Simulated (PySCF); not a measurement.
# How long does ωB97X take for C4H6FO?

C4H6FO has 12 atoms, and is taken here with a charge of −1 and with spin multiplicity 1. A run at the ωB97X-D3(BJ)/ma-def2-TZVP level (246 basis functions) took 12 s in PySCF, on 1 thread of an Arm Neoverse V1. Every run below took under a minute.

Neighbour distances: C–F 1.60 Å, C–O 1.26 Å, C–C 1.34 to 1.53 Å, C–H 1.10 to 1.13 Å. Single points, computed with PySCF 2.14.0 (with in-house routines). Settings: density fitting. Hardware for each run: 1 thread of an Arm Neoverse V1.
- M06 (def2-SVPD, 174 functions; continuum solvent, methanol): 15 s; energy −330.80334 hartree, HOMO–LUMO gap 6.50 eV
- ωB97X-D3(BJ) (ma-def2-TZVP, 246 functions): 12 s; energy −331.34867 hartree, HOMO–LUMO gap 7.39 eV

No ratio is drawn from the two times, since the runs differ in settings.

Each time is the wall time of a single run on a shared host, where other jobs can slow it. Results belong to these settings; their convergence is not shown here.
